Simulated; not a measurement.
# Timings for SiPH5O: r²SCAN and PBE0

SiPH5O (SMILES O[SiH2]P) has 8 atoms, and is taken here as neutral and with spin multiplicity 3, which need not be its ground state. A run at the PBE0/def2-TZVPD level (171 basis functions) needed 27 s, on 1 thread of an Arm Neoverse V1. Every run below took under a minute.

Neighbour distances include: Si–P 2.30 Å, Si–O 1.69 Å, P–H 1.44 Å, Si–H 1.49 to 1.51 Å. Single point, run with an electronic-structure code. Settings: def2-TZVPD (171 functions); unrestricted. PBE0 took 27 s on 1 thread of an Arm Neoverse V1. Result: energy −708.64390 hartree.

Another geometry was used too. Neighbour distances include: Si–P 2.25 Å, Si–O 1.62 Å, P–H 1.38 Å, Si–H 1.46 to 1.47 Å. Single point, run with an electronic-structure code. Settings: def2-SVP (75 functions); unrestricted; no search from other starts. r²SCAN-D4 took 5.1 s on 1 thread of an Arm Neoverse V1. Result: energy −708.54525 hartree.

The PBE0/def2-TZVPD run was launched with `dft run input.yaml --threads 1 --pin off --max-ram 2610MiB --events-out events.jsonl --progress --plain --runs-dir runs`.

Times are wall-clock times, each measured once on a host shared with other jobs, which makes it rough. The program was a development build of December 2026, and later builds may differ in speed. Unless noted, its times include a search for a lower state from other starts. Results belong to these settings; their convergence is not shown here.
